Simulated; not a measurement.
# Timings for BSiH6O: PBE, CCSD(T) and more

BSiH6O (SMILES B[OH+][SiH3]) has 9 atoms, and is taken here with a charge of +1 and with spin multiplicity 1. A run at the CCSD(T)/def2-TZVPP level (188 basis functions) needed 24 s, on 2 threads of an Arm Neoverse V2. Every run below took under a minute.

Neighbour distances include: Si–O 1.84 Å, B–O 1.42 Å, Si–H 1.47 Å, O–H 0.97 Å. Single points, computed with an electronic-structure code. Settings: def2-TZVPP (188 functions). Each one ran with 2 threads of an Arm Neoverse V2.
- PBE-D4: 1.5 s; energy −392.68383 hartree
- r²SCAN-D4: 3.0 s; energy −392.88533 hartree
- B3LYP-D4: 1.9 s; energy −393.01525 hartree
- PBE0-D4: 1.9 s; energy −392.72809 hartree, HOMO–LUMO gap 8.82 eV
- ωB97M-V: 6.0 s; energy −392.90075 hartree
- CCSD(T) (7 frozen orbitals): 24 s; energy −392.32969 hartree, correlation energy −0.51233 hartree

At the same numerical settings on the same kind of machine, r²SCAN-D4 took about 2.0 times as long as PBE-D4, ωB97M-V about 4.0 times and CCSD(T) about 16 times.

The CCSD(T) run was launched with `dft run in.yaml --threads 2 --pin off --events-out ev --progress --plain --max-ram 4352MiB`.

Times are wall-clock times, each measured once on a host shared with other jobs, which makes it rough. The times of the program are those of a development build of December 2026. Unless noted, its times include a search for a lower state from other starts. The results hold for the settings shown, and need not be converged.
